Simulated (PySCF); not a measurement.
# How long does PBE0 take for C3H10As2?

C3H10As2 (SMILES CC([AsH2])C[AsH2]) has 15 atoms, and is taken here as neutral and with spin multiplicity 1. An NMR calculation at the PBE0/def2-SVP level (156 basis functions) finished in 37 s in PySCF, on 1 thread of an Intel Xeon at 2.7 GHz.

Neighbour distances: C–As 1.99 to 2.00 Å, C–C 1.52 Å, As–H 1.50 to 1.51 Å, C–H 1.09 to 1.10 Å. TDDFT calculation with polarisability and fields on a grid, computed with PySCF 2.14.0 (with in-house routines). Settings: ANO-RCC-VDZP (146 functions); density fitting. ωB97X (6 singlets and 5 triplets; Tamm–Dancoff) took 52 s on 1 thread of an Intel Xeon at 2.7 GHz. Result: lowest singlet excitation 6.54 eV, HOMO–LUMO gap 10.93 eV.

The geometry is the same as above. NMR calculation with field gradients, run with PySCF 2.14.0 (with in-house routines). Settings: def2-SVP (156 functions); density fitting. PBE0 took 37 s on 1 thread of an Intel Xeon at 2.7 GHz. Result: mean C shielding 167.5 ppm, mean H shielding 29.44 ppm, HOMO–LUMO gap 7.33 eV.

Times are wall-clock times, each measured once on a shared host, where other jobs can slow it. The results hold for the settings shown, and need not be converged.
